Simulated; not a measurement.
# Timings for C5H9BSi: HF and r²SCAN

C5H9BSi (SMILES CC1=C([SiH3])C=CB1) has 16 atoms, and is taken here as neutral and with spin multiplicity 1. A run at the r²SCAN-D4/def2-SVP level (147 basis functions) took 4.5 s, on 2 threads of an Arm Neoverse V1. Every run below took under ten seconds.

Neighbour distances include: Si–C 1.88 Å, C–C 1.34 to 1.49 Å, B–C 1.56 to 1.58 Å, Si–H 1.47 Å. Single points, computed with an electronic-structure code. Each one ran with 2 threads of an Arm Neoverse V1.
- r²SCAN-D4 (def2-SVP, 147 functions; no search from other starts): 4.5 s; energy −509.79900 hartree, HOMO–LUMO gap 1.66 eV
- HF (STO-3G, 48 functions): 0.34 s; energy −502.18531 hartree

No ratio is drawn from the two times, since the runs differ in settings.

The r²SCAN-D4/def2-SVP run was launched with `dft run input.yaml --threads 2 --pin off --max-ram 5220MiB --events-out events.jsonl --progress --plain --runs-dir runs`.

Each time is the wall time of a single run on a host shared with other jobs, which makes it rough. The program was a development build of December 2026, and later builds may differ in speed. Unless noted, its times include a search for a lower state from other starts. Results belong to these settings; their convergence is not shown here.
